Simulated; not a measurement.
# Timings for GaSiNH6S: BLYP, RPA@PBE and more

GaSiNH6S has 10 atoms, and is taken here as neutral and with spin multiplicity 1. A run at the RPA@PBE/def2-TZVPP level (247 basis functions) took 8.5 s, on 2 threads of an AMD EPYC 7R13 (Zen 3). Every run below took under a minute.

Neighbour distances include: Ga–S 2.70 Å, Ga–Si 2.35 Å, Si–S 2.28 Å, Si–N 1.70 Å. Single points, run with an electronic-structure code.

| Method | Basis | Energy (hartree) | Correlation energy (hartree) | HOMO–LUMO gap (eV) | Dipole (D) | Wall time | Hardware | Notes |
| --- | --- | --- | --- | --- | --- | --- | --- | --- |
| BLYP-D4 | def2-TZVPP (247 functions) | −2671.04837 | – | 4.28 | – | 3.6 s | 2 threads, AMD EPYC 7R13 (Zen 3) |  |
| revPBE-D4 | def2-TZVPP (247 functions) | −2670.72700 | – | 4.38 | – | 3.6 s | 2 threads, AMD EPYC 7R13 (Zen 3) |  |
| B97M-V | def2-TZVPP (247 functions) | −2670.44554 | – | 4.74 | – | 14 s | 2 threads, AMD EPYC 7R13 (Zen 3) |  |
| r²SCAN-D4 | def2-TZVPP (247 functions) | −2670.90262 | – | 4.81 | 2.95 | 8.6 s | 2 threads, AMD EPYC 7R13 (Zen 3) | also forces |
| HSE06-D4 | def2-TZVPP (247 functions) | −2670.40423 | – | 5.35 | – | 7.5 s | 2 threads, AMD EPYC 7R13 (Zen 3) |  |
| PBE0-D4 | def2-TZVPP (247 functions) | −2670.42251 | – | 6.10 | – | 7.0 s | 2 threads, AMD EPYC 7R13 (Zen 3) |  |
| ωB97X-V | def2-TZVPP (247 functions) | −2670.69154 | – | 10.13 | – | 14 s | 2 threads, AMD EPYC 7R13 (Zen 3) |  |
| PBE-QIDH | def2-TZVPP (247 functions) | −2669.89837 | – | – | – | 11 s | 2 threads, AMD EPYC 7R13 (Zen 3) | 20 frozen orbitals |
| MP2 | def2-QZVPP (466 functions) | −2668.85262 | −1.04553 | – | – | 21 s | 1 × NVIDIA H100 + 2 threads, AMD EPYC 7R13 (Zen 3) | 20 frozen orbitals |
| RPA@PBE | def2-TZVPP (247 functions) | −2668.93752 | −1.26666 | – | – | 8.5 s | 2 threads, AMD EPYC 7R13 (Zen 3) | 20 frozen orbitals |
| CCSD(T) | def2-SVP (112 functions) | −2667.86611 | −0.68362 | – | – | 11 s | 2 threads, AMD EPYC 7R13 (Zen 3) | 20 frozen orbitals |

On like hardware and at like settings, HSE06-D4/def2-TZVPP took about 2.1 times as long as BLYP-D4/def2-TZVPP, PBE-QIDH/def2-TZVPP about 2.9 times and RPA@PBE/def2-TZVPP about 2.4 times. No ratio to BLYP-D4/def2-TZVPP is drawn for some of the others, because of different hardware or settings or possibly different loads on the hosts. A busy host probably lengthened the run of MP2/def2-QZVPP.

The RPA@PBE/def2-TZVPP run was launched with `dft run in.yaml --threads 2 --pin off --events-out ev --progress --plain --max-ram 32768MiB --backend cpu`.

Each time is the wall time of a single run on a shared host, where other jobs can slow it. Other jobs may have used the GPU too. The program was a development build of December 2026, and later builds may differ in speed. Unless noted, its times include a search for a lower state from other starts. The results hold for the settings shown, and need not be converged.
